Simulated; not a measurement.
# C2H5BCl2 at 11 levels of theory: results, times and hardware

C2H5BCl2 (SMILES BCC(Cl)Cl) has 10 atoms, and is taken here as neutral and with spin multiplicity 1. A run at the CCSD(T)/def2-TZVPP level (247 basis functions) took 2.3 min, on 4 threads of an Arm Neoverse V1. Every run below took under five minutes.

Neighbour distances include: C–Cl 1.78 Å, C–C 1.51 Å, B–C 1.56 Å, C–H 1.09 to 1.10 Å. Single points, run with an electronic-structure code. Hardware for each run: 4 threads of an Arm Neoverse V1.

| Method | Basis | Energy (hartree) | Correlation energy (hartree) | HOMO–LUMO gap (eV) | Dipole (D) | Wall time | Notes |
| --- | --- | --- | --- | --- | --- | --- | --- |
| BLYP-D4 | def2-TZVPP (247 functions) | −1024.46263 | – | 4.38 | – | 2.4 s |  |
| revPBE-D4 | def2-TZVPP (247 functions) | −1024.33655 | – | 4.45 | – | 2.2 s |  |
| B97M-V | def2-TZVPP (247 functions) | −1024.28574 | – | 5.13 | – | 11 s |  |
| r²SCAN-D4 | def2-TZVPP (247 functions) | −1024.38448 | – | 5.10 | 1.86 | 5.5 s | also forces |
| BHLYP-D4 | def2-TZVPP (247 functions) | −1024.45847 | – | 9.16 | – | 3.3 s |  |
| HSE06-D4 | def2-TZVPP (247 functions) | −1024.05925 | – | 6.03 | – | 3.6 s |  |
| PBE0-D4 | def2-TZVPP (247 functions) | −1024.08206 | – | 6.82 | – | 3.3 s |  |
| B2PLYP | def2-TZVPP (247 functions) | −1024.14894 | – | – | – | 5.5 s | 13 frozen orbitals |
| MP2 | def2-QZVPP (461 functions) | −1023.29108 | −0.89088 | – | – | 21 s | 13 frozen orbitals |
| RPA@PBE | def2-TZVPP (247 functions) | −1023.70134 | −1.38451 | – | – | 5.5 s | 13 frozen orbitals |
| CCSD(T) | def2-TZVPP (247 functions) | −1023.29033 | −0.92038 | – | – | 2.3 min | 13 frozen orbitals |

On like hardware and at like settings, B2PLYP/def2-TZVPP took about 2.3 times as long as BLYP-D4/def2-TZVPP, RPA@PBE/def2-TZVPP about 2.3 times and CCSD(T)/def2-TZVPP about 59 times. No ratio to BLYP-D4/def2-TZVPP is drawn for r²SCAN-D4/def2-TZVPP or MP2/def2-QZVPP, since the runs differ in settings.

The CCSD(T)/def2-TZVPP run was launched with `dft run in.yaml --threads 4 --pin off --events-out ev --progress --plain --max-ram 10444MiB`.

Times are wall-clock times, each measured once on a shared host, where other jobs can slow it. The program was a development build of December 2026, and later builds may differ in speed. Unless noted, its times include a search for a lower state from other starts. Results belong to these settings; their convergence is not shown here.
